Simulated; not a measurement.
The cost of calculations on C3H10GeO

C3H10GeO has 15 atoms, and is taken here as neutral and with spin multiplicity 1. A run at the CCSD(T)/def2-SVP level (138 basis functions) needed 24 s, on 4 threads of an Arm Neoverse V2, building on an earlier run. Every run below took under a minute.

Neighbour distances include: Ge–O 1.79 Å, Ge–C 1.94 Å, C–O 1.40 Å, C–C 1.51 Å. Single points, computed with an electronic-structure code. Settings: no search from other starts; started from an earlier run. Each run used 4 threads of an Arm Neoverse V2.

Method     Basis                      Energy (hartree)  Correlation energy (hartree)  HOMO–LUMO gap (eV)  Dipole (D)  Wall time  Notes
BLYP-D4    def2-TZVP (232 functions)  −2272.63819       –                             5.89                –           2.2 s
PBE-D4     def2-TZVP (232 functions)  −2272.08988       –                             5.87                0.71        2.7 s      also forces
r²SCAN-D4  def2-TZVP (232 functions)  −2272.53385       –                             6.57                –           4.8 s
PBE0-D4    def2-TZVP (232 functions)  −2272.16930       –                             8.26                –           4.1 s
ωB97M-V    def2-TZVP (232 functions)  −2272.43280       –                             12.30               –           11 s
PBE-QIDH   def2-TZVP (232 functions)  −2271.80184       –                             –                   –           6.5 s      13 frozen orbitals
MP2        def2-TZVP (232 functions)  −2270.75236       −1.00273                      –                   –           3.4 s      13 frozen orbitals
CCSD(T)    def2-SVP (138 functions)   −2270.19638       −0.93299                      –                   –           24 s       13 frozen orbitals

No ratio to PBE-D4/def2-TZVP is drawn for the higher levels, since the runs differ in settings.

The CCSD(T)/def2-SVP run was launched with:
    dft run in.yaml --threads 4 --pin off --events-out ev --progress --plain --max-ram 4787MiB

Each time is the wall time of a single run on a host shared with other jobs, which makes it rough. The program was a development build of December 2026, and later builds may differ in speed. The results hold for the settings shown, and need not be converged.
